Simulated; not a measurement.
# Timings for C4H9FOSi2: r²SCAN, CCSD(T) and more

C4H9FOSi2 (SMILES CCO[SiH](F)C#C[SiH3]) has 17 atoms, and is taken here as neutral and with spin multiplicity 1. A run at the CCSD(T)/def2-SVP level (165 basis functions) took 78 s, on 2 threads of an Intel Xeon at 2.7 GHz.

Neighbour distances include: Si–F 1.63 Å, Si–O 1.64 Å, Si–C 1.83 to 1.84 Å, C–O 1.43 Å. Single points, computed with an electronic-structure code. Each run used 2 threads of an Intel Xeon at 2.7 GHz.

| Method | Basis | Energy (hartree) | Correlation energy (hartree) | Wall time | Notes |
| --- | --- | --- | --- | --- | --- |
| MP2 | def2-TZVPP (396 functions) | −910.49008 | −1.36755 | 26 s | 16 frozen orbitals |
| CCSD(T) | def2-SVP (165 functions) | −909.70594 | −1.19437 | 78 s | 16 frozen orbitals |

No ratio is drawn from the two times, since the runs differ in settings.

Another geometry was used too. Neighbour distances include: Si–F 1.60 Å, Si–O 1.61 Å, Si–C 1.85 Å, C–O 1.40 Å. Single point, computed with an electronic-structure code. Settings: def2-SVP (165 functions); no search from other starts. r²SCAN-D4 took 3.9 s on 2 threads of an Intel Xeon at 2.7 GHz. Result: energy −911.27235 hartree.

The CCSD(T)/def2-SVP run was launched with `dft run input.yaml --threads 2 --pin off --max-ram 5220MiB --events-out events.jsonl --progress --plain --runs-dir runs`.

Times are wall-clock times, each measured once on a host shared with other jobs, which makes it rough. The program was a development build of December 2026, and later builds may differ in speed. Unless noted, its times include a search for a lower state from other starts. Results belong to these settings; their convergence is not shown here.
